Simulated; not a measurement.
What BLYP and CCSD(T) cost for Si3H8O2

Si3H8O2 (SMILES O[SiH2][SiH2]O[SiH3]) has 13 atoms, and is taken here as neutral and with spin multiplicity 1. A run at the CCSD(T)/def2-TZVPP level (300 basis functions) finished in 6.0 min, on 4 threads of an Arm Neoverse V1. Every run below took under ten minutes.

Neighbour distances: Si–Si 2.36 Å, Si–O 1.63 to 1.66 Å, Si–H 1.48 to 1.49 Å, O–H 0.96 Å. Single points, run with an electronic-structure code. Hardware for each run: 4 threads of an Arm Neoverse V1.

Method      Basis                       Energy (hartree)  Correlation energy (hartree)  HOMO–LUMO gap (eV)  Dipole (D)  Wall time  Notes
BLYP-D4     def2-TZVPP (300 functions)  −1023.92692       –                             4.62                –           3.3 s
revPBE-D4   def2-TZVPP (300 functions)  −1023.73540       –                             4.64                –           3.0 s
B97M-V      def2-TZVPP (300 functions)  −1023.68286       –                             5.04                –           14 s
r²SCAN-D4   def2-TZVPP (300 functions)  −1023.79710       –                             5.12                1.09        7.5 s      also forces
HSE06-D4    def2-TZVPP (300 functions)  −1023.39565       –                             5.86                –           5.5 s
PBE0-D4     def2-TZVPP (300 functions)  −1023.42349       –                             6.63                –           4.9 s
r²SCAN0-D4  def2-TZVPP (300 functions)  −1023.76596       –                             6.98                –           8.5 s
B2PLYP      def2-TZVPP (300 functions)  −1023.48938       –                             –                   –           8.5 s      17 frozen orbitals
MP2         def2-QZVPP (564 functions)  −1022.36807       −0.91471                      –                   –           45 s       17 frozen orbitals
RPA@PBE     def2-TZVPP (300 functions)  −1022.80230       −1.46294                      –                   –           8.0 s      17 frozen orbitals
CCSD(T)     def2-TZVPP (300 functions)  −1022.35409       −0.93655                      –                   –           6.0 min    17 frozen orbitals

On like hardware and at like settings, B2PLYP/def2-TZVPP took about 2.6 times as long as BLYP-D4/def2-TZVPP, RPA@PBE/def2-TZVPP about 2.5 times and CCSD(T)/def2-TZVPP about 110 times. No ratio to BLYP-D4/def2-TZVPP is drawn for r²SCAN-D4/def2-TZVPP or MP2/def2-QZVPP, since the runs differ in settings.

Each time is the wall time of a single run on a shared host, where other jobs can slow it. The program was a development build of December 2026, and later builds may differ in speed. Unless noted, its times include a search for a lower state from other starts. The results hold for the settings shown, and need not be converged.
